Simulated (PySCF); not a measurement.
# Timings for C4H6Ag: LDA, PBE0 and more

C4H6Ag has 11 atoms, and is taken here with a charge of +1 and with spin multiplicity 1. A run at the PBE0-D3(BJ)/def2-TZVP level (200 basis functions) needed 11 s in PySCF, on 1 thread of an Arm Neoverse V2. Every run below took under a minute.

Neighbour distances: Ag–C 2.26 to 2.51 Å, C–C 1.35 to 1.45 Å, C–H 1.09 to 1.10 Å. Single points, run with PySCF 2.14.0 (with in-house routines). Settings: def2-TZVP (200 functions); density fitting; core potential. Hardware for each run: 1 thread of an Arm Neoverse V2.

| Method | Energy (hartree) | HOMO–LUMO gap (eV) | Wall time |
| --- | --- | --- | --- |
| LDA | −301.07360 | 2.55 | 21 s |
| BLYP-D3(BJ) | −302.71389 | 2.42 | 25 s |
| B97-2 | −302.92481 | 4.17 | 12 s |
| BHandHLYP | −302.60807 | 5.97 | 12 s |
| PBE0-D3(BJ) | −302.60856 | 4.40 | 11 s |

At the same numerical settings on the same kind of machine, PBE0-D3(BJ) took about 0.52 times as long as LDA. A ratio under one can come from fewer iterations or a quieter host.

Times are wall-clock times, each measured once on a host shared with other jobs, which makes it rough. Results belong to these settings; their convergence is not shown here.
